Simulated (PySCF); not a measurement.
# Timings for C5H9FN2: ωB97X and HSE06

C5H9FN2 (SMILES CN1C=CC(F)N1C) has 17 atoms, and is taken here as neutral and with spin multiplicity 1. A run at the HSE06/def2-SVP level (157 basis functions) finished in 21 s in PySCF, on 1 thread of an Arm Neoverse V1. Every run below took under a minute.

Neighbour distances include: C–F 1.39 Å, N–N 1.41 Å, C–N 1.38 to 1.45 Å, C–C 1.34 to 1.49 Å. Single points, computed with PySCF 2.14.0 (with in-house routines). Settings: density fitting. Each run used 1 thread of an Arm Neoverse V1.
- HSE06 (def2-SVP, 157 functions): 21 s; energy −404.51618 hartree, HOMO–LUMO gap 5.56 eV, dipole 2.53 D
- ωB97X-D3(BJ) (ma-def2-SVP, 189 functions; continuum solvent, diethylether): 12 s; energy −405.10634 hartree, HOMO–LUMO gap 10.18 eV, dipole 3.33 D

No cost ratio is given, since the runs differ in settings.

Each time is the wall time of a single run on a shared host, where other jobs can slow it. Results belong to these settings; their convergence is not shown here.
